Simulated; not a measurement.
How long does r²SCAN take for CdZn15O16?

The system is a periodic cell of composition CdZn15O16. A run at the r²SCAN level (32 atoms, 6×6×4 k mesh) took 83 s, on 8 threads of an Arm Neoverse V1. Every run below took under five minutes.

Cell: 32 atoms, space group P3m1, edges of 6.502, 6.502 and 10.500 Å, angles of 90°, 90° and 120°, 12.01 Å³ per atom. Single points with forces, stress and bands on a path, computed with an electronic-structure code. Settings: a 6×6×4 k mesh; no spin polarisation.

Method  Basis        Gap (eV)  Pressure (GPa)  Largest force (eV/Å)  Wall time  Hardware
PBEsol  PAW, 420 eV  0.58      0.0             0.001                 65 s       8 threads, Intel Xeon 6975P-C (Granite Rapids)
r²SCAN  PAW, 500 eV  1.10      0.5             0.052                 83 s       8 threads, Arm Neoverse V1

No ratio is drawn from the two times, since the runs differ in hardware and settings.

The r²SCAN run was launched with:
    dft run input.yaml --threads 8 --pin off --max-ram 22528MiB --backend cpu --events-out ev --progress --plain --runs-dir out

Each time is the wall time of a single run on a shared host, where other jobs can slow it. The times of the program are those of a development build of December 2026. Gaps are read on the k mesh, which can miss the band edges. The results hold for the settings shown, and need not be converged.
